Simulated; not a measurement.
# The cost of calculations on CH5FNSi

CH5FNSi (SMILES C[SiH]([NH])F) has 9 atoms, and is taken here as neutral and with spin multiplicity 2. A run at the CCSD(T)/def2-TZVPP level (205 basis functions) took 3.5 min, on 4 threads of an Arm Neoverse V2. Every run below took under five minutes.

Neighbour distances include: Si–F 1.61 Å, Si–N 1.73 Å, Si–C 1.85 Å, Si–H 1.48 Å. Single points, run with an electronic-structure code. Settings: unrestricted. Each one ran with 4 threads of an Arm Neoverse V2.

| Method | Basis | Energy (hartree) | Correlation energy (hartree) | Dipole (D) | Wall time | Notes |
| --- | --- | --- | --- | --- | --- | --- |
| BLYP-D4 | def2-TZVPP (205 functions) | −485.29175 | – | – | 2.8 s |  |
| revPBE-D4 | def2-TZVPP (205 functions) | −485.21900 | – | – | 3.0 s |  |
| B97M-V | def2-TZVPP (205 functions) | −485.21378 | – | – | 12 s |  |
| r²SCAN-D4 | def2-TZVPP (205 functions) | −485.21293 | – | 0.76 | 6.0 s | also forces |
| HSE06-D4 | def2-TZVPP (205 functions) | −484.98597 | – | – | 4.4 s |  |
| PBE0-D4 | def2-TZVPP (205 functions) | −485.00240 | – | – | 3.8 s |  |
| r²SCAN0-D4 | def2-TZVPP (205 functions) | −485.18706 | – | – | 7.5 s |  |
| B2PLYP | def2-TZVPP (205 functions) | −485.07697 | – | – | 6.5 s | 8 frozen orbitals |
| MP2 | def2-QZVPP (391 functions) | −484.55413 | −0.77556 | – | 23 s | 8 frozen orbitals |
| RPA@PBE | def2-TZVPP (205 functions) | −484.89780 | −1.19459 | – | 6.0 s | 8 frozen orbitals |
| CCSD(T) | def2-TZVPP (205 functions) | −484.54041 | −0.78066 | – | 3.5 min | 8 frozen orbitals |

No ratio to BLYP-D4/def2-TZVPP is drawn for the higher levels, because of different settings or searches for a lower state.

The CCSD(T)/def2-TZVPP run was launched with `dft run in.yaml --threads 4 --pin off --events-out ev --progress --plain --max-ram 10444MiB`.

Times are wall-clock times, each measured once on a shared host, where other jobs can slow it. The times of the program are those of a development build of December 2026. Unless noted, its times include a search for a lower state from other starts. The results hold for the settings shown, and need not be converged.
